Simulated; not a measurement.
# How long does B3LYP take for AlBH3OCl2F?

AlBH3OCl2F has 9 atoms, and is taken here as neutral and with spin multiplicity 1. A geometry optimisation at the B3LYP-D4/def2-SVP level (111 basis functions) needed 38 s, on 4 threads of an Arm Neoverse V1. Every run below took under five minutes.

Neighbour distances at the start include: B–Cl 1.75 to 1.83 Å, Al–O 1.71 Å, B–F 1.31 Å, Al–H 1.57 to 1.58 Å. No bond of normal length joins BCl2F and AlH3O, which come within 2.57 Å. Geometry optimisation, computed with an electronic-structure code. Settings: def2-SVP (111 functions). B3LYP-D4 took 38 s on 4 threads of an Arm Neoverse V1. Result: energy −1364.32683 hartree, dipole 2.51 D.

Neighbour distances at the start include: B–Cl 1.76 to 1.78 Å, Al–O 1.75 Å, B–F 1.33 Å, Al–H 1.59 to 1.60 Å. No bond of normal length joins BCl2F and AlH3O, which come within 2.13 Å. Geometry optimisation, computed with an electronic-structure code. Settings: def2-SVP (111 functions). revPBE took 92 s on 4 threads of an Arm Neoverse V1. Result: energy −1363.96286 hartree, dipole 4.04 D.

The B3LYP-D4 run was launched with `dft run input.yaml --threads 4 --pin off --max-ram 5120MiB --backend cpu --events-out ev --progress --plain --runs-dir out`.

Each time is the wall time of a single run on a host shared with other jobs, which makes it rough. The program was a development build of December 2026, and later builds may differ in speed. Unless noted, its times include a search for a lower state from other starts. The results hold for the settings shown, and need not be converged.
